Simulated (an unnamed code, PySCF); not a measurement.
# How long does PBE0 take for C2H11NSSi2?

C2H11NSSi2 (SMILES CN(C)[SiH2]S[SiH3]) has 17 atoms, and is taken here as neutral and with spin multiplicity 1. A TDDFT calculation at the PBE0/def2-SVPD level (223 basis functions) took 41 s in PySCF, on 1 thread of an Arm Neoverse V1.

Neighbour distances include: Si–S 2.14 to 2.15 Å, Si–N 1.71 Å, C–N 1.44 Å, Si–H 1.45 to 1.46 Å. Single points, run with the unnamed code. Each one ran with 4 threads of an Arm Neoverse V1.
- r²SCAN-D4 (def2-SVP, 151 functions; no search from other starts): energy −1114.24312 hartree
- HF (STO-3G, 53 functions): energy −1099.40342 hartree

Another geometry was used too. Neighbour distances include: Si–S 2.14 to 2.15 Å, Si–N 1.71 Å, C–N 1.44 to 1.45 Å, Si–H 1.45 to 1.46 Å. TDDFT calculation with polarisability and fields on a grid, run with PySCF 2.14.0 (with in-house routines). Settings: def2-SVPD (223 functions); density fitting. PBE0 (6 singlets and 2 triplets) took 41 s on 1 thread of an Arm Neoverse V1. Result: lowest singlet excitation 5.49 eV, HOMO–LUMO gap 6.54 eV.

The r²SCAN-D4/def2-SVP run was launched with `dft run input.yaml --threads 4 --pin off --max-ram 7830MiB --events-out events.jsonl --progress --plain --runs-dir runs`.

Each time is the wall time of a single run on a host shared with other jobs, which makes it rough. The unnamed code was a development build of December 2026. Results belong to these settings; their convergence is not shown here.
